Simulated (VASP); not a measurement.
Ba3Ta2ZnO9: results and run times by method

The system is a crystal of composition Ba3Ta2ZnO9. A run at the r²SCAN level (15 atoms, 5×5×3 k mesh) took 11 min in VASP, with 1 MPI rank on an Intel Xeon 6975P-C (Granite Rapids).

Cell: 15 atoms, space group P-3m1, edges of 5.852, 5.852 and 7.185 Å, angles of 90°, 90° and 120°, 14.21 Å³ per atom. Single points with forces, stress and field gradients, computed with VASP 6.6.1. Settings: plane waves to 520 eV with PAW (Ba_sv, O, Ta_pv, Zn); a 5×5×3 k mesh; no spin polarisation. Each run used 1 MPI rank on an Intel Xeon 6975P-C (Granite Rapids).

Method  Gap (eV)  Pressure (GPa)  Largest force (eV/Å)  Wall time
PBE     3.41      0.1             0.036                 5.4 min
r²SCAN  3.84      −3.6            0.192                 11 min

No cost ratio is given, since the runs differ in settings. The gap is 0.43 eV wider with r²SCAN than with PBE. The time of r²SCAN includes a first step with PBE, which took 2.6 min.

Each step of the r²SCAN run was launched with:
    mpirun -np 1 vasp_std > vasp.out

Each time is the wall time of a single run on a shared host, where other jobs can slow it. Gaps are read on the k mesh, which can miss the band edges. Results belong to these settings; their convergence is not shown here.
